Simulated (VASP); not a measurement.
# How long does r²SCAN take for SnI3?

The system is a crystal of composition SnI3. A run at the r²SCAN level (4 atoms, 5×5×5 k mesh) needed 12 min in VASP, with 1 MPI rank on an Intel Xeon Platinum 8259CL (Cascade Lake).

Cell: 4 atoms, space group Pm-3m, edges of 6.015 Å, angles of 90°, 54.41 Å³ per atom. Single points, computed with VASP 6.6.1. Settings: a 5×5×5 k mesh.
- PBE (plane waves to 520 eV with PAW (I, Sn_d); no spin polarisation): 2.3 min with 1 MPI rank on an AMD EPYC 7571; no gap, pressure 0.3 GPa
- PBEsol (plane waves to 500 eV with PAW (I, Sn_d); no spin polarisation; also fields on a grid): 46 s with 1 MPI rank on an AMD EPYC (Zen 5); no gap, pressure −0.9 GPa
- r²SCAN (plane waves to 520 eV with PAW (I, Sn_d); spin-polarised; also populations): 12 min with 1 MPI rank on an Intel Xeon Platinum 8259CL (Cascade Lake); no gap, pressure −0.3 GPa, net moment 0.32 μB

No ratio to PBE is drawn for r²SCAN, since the runs differ in hardware and settings. The time of r²SCAN includes a first step with PBE, which took 3.0 min.

Each step of the r²SCAN run was launched with `mpirun -np 1 vasp_std > vasp.out`.

Each time is the wall time of a single run on a host shared with other jobs, which makes it rough. Results belong to these settings; their convergence is not shown here.
